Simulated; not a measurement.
# C2H2ClFNa: results and run times by method

C2H2ClFNa (SMILES [CH2][C](F)Cl.[Na]) has 7 atoms, and is taken here as neutral and with spin multiplicity 2. A run at the r²SCAN-D4/def2-SVP level (85 basis functions) finished in 7.2 s, on 1 thread of an Arm Neoverse V2. Every run below took under ten seconds.

Neighbour distances: C–Cl 1.73 Å, C–F 1.38 Å, C–C 1.37 Å, C–H 1.08 Å. No bond of normal length joins C2H2ClF and Na, which come within 3.10 Å. Single points, computed with an electronic-structure code. Settings: unrestricted. Each run used 1 thread of an Arm Neoverse V2.
- r²SCAN-D4 (def2-SVP, 85 functions; no search from other starts): 7.2 s; energy −799.20681 hartree
- HF (STO-3G, 35 functions): 0.28 s; energy −788.29619 hartree

No ratio is drawn from the two times, since the runs differ in settings.

The r²SCAN-D4/def2-SVP run was launched with `dft run input.yaml --threads 1 --pin off --max-ram 2610MiB --events-out events.jsonl --progress --plain --runs-dir runs`.

Times are wall-clock times, each measured once on a shared host, where other jobs can slow it. The program was a development build of December 2026, and later builds may differ in speed. Unless noted, its times include a search for a lower state from other starts. Results belong to these settings; their convergence is not shown here.
